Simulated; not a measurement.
# In2AlSb3: results and run times by method

The system is a crystal of composition In2AlSb3. A run at the HSE06 level (6 atoms, 4×4×4 k mesh) finished in 4.7 min, on 4 threads of an Arm Neoverse V1. Every run below took under five minutes.

Cell: 6 atoms, space group I-4m2, edges of 10.171 Å, angles of 154.2°, 154.2° and 36.8°, 33.16 Å³ per atom. Single points with forces, stress and bands on a path, computed with an electronic-structure code. Settings: no spin polarisation. Hardware for each run: 4 threads of an Arm Neoverse V1.

| Method | Basis | k mesh | Gap (eV) | Pressure (GPa) | Largest force (eV/Å) | Wall time | Notes |
| --- | --- | --- | --- | --- | --- | --- | --- |
| PBE | PAW, 420 eV | 8×8×8 | 0.15 | 1.4 | 0.053 | 29 s | also fields on a grid |
| r²SCAN | PAW, 500 eV | 8×8×8 | 0.61 | 0.0 | 0.000 | 31 s |  |
| HSE06 | PAW, 420 eV | 4×4×4 | 0.85 | −0.1 | 0.003 | 4.7 min | also fields on a grid |
| PBE0 | PAW, 420 eV | 4×4×4 | 1.43 | −0.3 | 0.016 | 4.3 min |  |

No ratio to PBE is drawn for r²SCAN, HSE06 or PBE0, since the runs differ in settings.

Starting cell: 6 atoms, space group I-4m2, edges of 10.279 Å, angles of 154.2°, 154.2° and 36.8°, 34.23 Å³ per atom. Relaxation of cell and atoms, computed with an electronic-structure code. Settings: plane waves to 500 eV with PAW; an 8×8×8 k mesh; no spin polarisation. r²SCAN took 2.2 min on 4 threads of an Arm Neoverse V1. Result: relaxed volume 33.16 Å³/atom, gap 0.61 eV.

The HSE06 run was launched with `dft run input.yaml --threads 4 --pin off --max-ram 6451MiB --backend cpu --events-out ev --progress --plain --runs-dir out`.

Each time is the wall time of a single run on a shared host, where other jobs can slow it. The program was a development build of December 2026, and later builds may differ in speed. Gaps are read on the k mesh, which can miss the band edges. The results hold for the settings shown, and need not be converged.
